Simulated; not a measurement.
# CH5SSb: results and run times by method

CH5SSb has 8 atoms, and is taken here with a charge of +1 and with spin multiplicity 2. A run at the PBE0-D4/def2-TZVP level (148 basis functions) needed 3.3 s, on 4 threads of an Arm Neoverse V1, building on an earlier run. Every run below took under ten seconds.

Neighbour distances: Sb–S 2.45 Å, C–S 1.83 Å, Sb–H 1.73 Å, C–H 1.10 Å. Single points, computed with an electronic-structure code. Settings: def2-TZVP (148 functions); unrestricted; no search from other starts; core potential; started from an earlier run. Each run used 4 threads of an Arm Neoverse V1.

| Method | Energy (hartree) | Wall time |
| --- | --- | --- |
| PBE-D4 | −679.04272 | 2.6 s |
| r²SCAN-D4 | −679.31167 | 6.0 s |
| PBE0-D4 | −679.08925 | 3.3 s |

No ratio to PBE-D4 is drawn for r²SCAN-D4 or PBE0-D4, because of a start from an earlier run.

The PBE0-D4 run was launched with `dft run in.yaml --threads 4 --pin off --events-out ev --progress --plain --max-ram 3916MiB`.

Times are wall-clock times, each measured once on a host shared with other jobs, which makes it rough. The program was a development build of December 2026, and later builds may differ in speed. Results belong to these settings; their convergence is not shown here.
